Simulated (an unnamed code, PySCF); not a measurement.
# What LDA and CCSD(T) cost for C2H3Cl3Si

C2H3Cl3Si (SMILES C=C[Si](Cl)(Cl)Cl) has 9 atoms, and is taken here as neutral and with spin multiplicity 1. A run at the CCSD(T)/def2-TZVPP level (272 basis functions) needed 3.1 min in the unnamed code, on 4 threads of an Arm Neoverse V2.

Neighbour distances: Si–Cl 2.04 Å, Si–C 1.84 Å, C–C 1.33 Å, C–H 1.09 Å. Single points, computed with the unnamed code. Each one ran with 4 threads of an Arm Neoverse V2.

| Method | Basis | Energy (hartree) | Correlation energy (hartree) | HOMO–LUMO gap (eV) | Dipole (D) | Wall time | Notes |
| --- | --- | --- | --- | --- | --- | --- | --- |
| LDA | def2-TZVPP (272 functions) | −1741.99864 | – | 5.20 | – | 1.3 s |  |
| BLYP-D4 | def2-TZVPP (272 functions) | −1748.31228 | – | 5.24 | – | 2.1 s |  |
| B97M-V | def2-TZVPP (272 functions) | −1747.91615 | – | 5.79 | – | 9.5 s |  |
| r²SCAN-D4 | def2-TZVPP (272 functions) | −1748.18144 | – | 5.71 | 2.10 | 5.5 s | also forces |
| HSE06-D4 | def2-TZVPP (272 functions) | −1747.64503 | – | 6.64 | – | 4.2 s |  |
| PBE0-D4 | def2-TZVPP (272 functions) | −1747.67959 | – | 7.43 | – | 3.9 s |  |
| r²SCANh-D4 | def2-TZVPP (272 functions) | −1748.17279 | – | 6.51 | – | 6.5 s |  |
| B2PLYP | def2-TZVPP (272 functions) | −1747.76073 | – | – | – | 6.0 s | 22 frozen orbitals |
| MP2 | def2-QZVPP (484 functions) | −1746.28500 | −1.08797 | – | – | 20 s | 22 frozen orbitals |
| RPA@PBE | def2-TZVPP (272 functions) | −1746.71520 | −1.63803 | – | – | 5.0 s | 22 frozen orbitals |
| CCSD(T) | def2-TZVPP (272 functions) | −1746.25710 | −1.11048 | – | – | 3.1 min | 22 frozen orbitals |

With matching settings and hardware, B2PLYP/def2-TZVPP took about 4.6 times as long as LDA/def2-TZVPP, RPA@PBE/def2-TZVPP about 3.9 times and CCSD(T)/def2-TZVPP about 140 times. No ratio to LDA/def2-TZVPP is drawn for r²SCAN-D4/def2-TZVPP or MP2/def2-QZVPP, since the runs differ in settings.

Neighbour distances: Si–Cl 2.04 Å, Si–C 1.84 Å, C–C 1.33 Å, C–H 1.09 Å. NMR calculations, run with PySCF 2.14.0 (with in-house routines). Settings: pcSseg-2 (286 functions); density fitting. Hardware for each run: 1 thread of an AMD EPYC 7R43 (Zen 3).

| Method | Mean C shielding (ppm) | Mean H shielding (ppm) | HOMO–LUMO gap (eV) |
| --- | --- | --- | --- |
| KT3 | 48.3 | 25.32 | 5.32 |
| ωB97X-D | 37.9 | 25.05 | 11.08 |

At the same numerical settings on the same kind of machine, ωB97X-D took about as long as KT3.

The CCSD(T)/def2-TZVPP run was launched with `dft run in.yaml --threads 4 --pin off --events-out ev --progress --plain --max-ram 10444MiB`.

Each time is the wall time of a single run on a host shared with other jobs, which makes it rough. The unnamed code was a development build of December 2026, and later builds may differ in speed. Unless noted, its times include a search for a lower state from other starts. The results hold for the settings shown, and need not be converged.
